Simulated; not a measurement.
# How long does B3LYP take for C2H3BeN?

C2H3BeN (SMILES [BeH][N]=C=C) has 7 atoms, and is taken here as neutral and with spin multiplicity 1. A geometry optimisation at the B3LYP-D4/def2-TZVPP level (154 basis functions) took 5.4 s, on 4 threads of an Intel Xeon Platinum 8488C (Sapphire Rapids). Every run below took under ten seconds.

Neighbour distances at the start include: C–N 1.22 Å, C–C 1.33 Å, Be–N 1.51 Å, C–H 1.10 Å. Geometry optimisations, computed with an electronic-structure code.

| Method | Basis | Energy (hartree) | Dipole (D) | Wall time | Hardware |
| --- | --- | --- | --- | --- | --- |
| PBE-D4 | def2-SVP (66 functions) | −147.18539 | 0.98 | 1.8 s | 2 threads, Intel Xeon 6975P-C (Granite Rapids) |
| r²SCAN-D4 | def2-TZVPP (154 functions) | −147.46104 | 0.60 | 4.9 s | 4 threads, Intel Xeon Platinum 8488C (Sapphire Rapids) |
| HF | 6-31G* (66 functions) | −146.55506 | 0.28 | 2.8 s | 2 threads, Intel Xeon 6975P-C (Granite Rapids) |
| B3LYP-D4 | def2-TZVPP (154 functions) | −147.57224 | 0.55 | 5.4 s | 4 threads, Intel Xeon Platinum 8488C (Sapphire Rapids) |
| PBE0-D4 | def2-TZVPP (154 functions) | −147.36114 | 0.51 | 6.4 s | 4 threads, Intel Xeon Platinum 8375C (Ice Lake) |

No ratio to PBE-D4/def2-SVP is drawn for r²SCAN-D4/def2-TZVPP, B3LYP-D4/def2-TZVPP or PBE0-D4/def2-TZVPP, since the runs differ in hardware and settings.

The B3LYP-D4/def2-TZVPP run was launched with `dft run input.yaml --threads 4 --pin off --max-ram 10240MiB --backend cpu --events-out ev --progress --plain --runs-dir out`.

Times are wall-clock times, each measured once on a shared host, where other jobs can slow it. The times of the program are those of a development build of December 2026. Unless noted, its times include a search for a lower state from other starts. The results hold for the settings shown, and need not be converged.
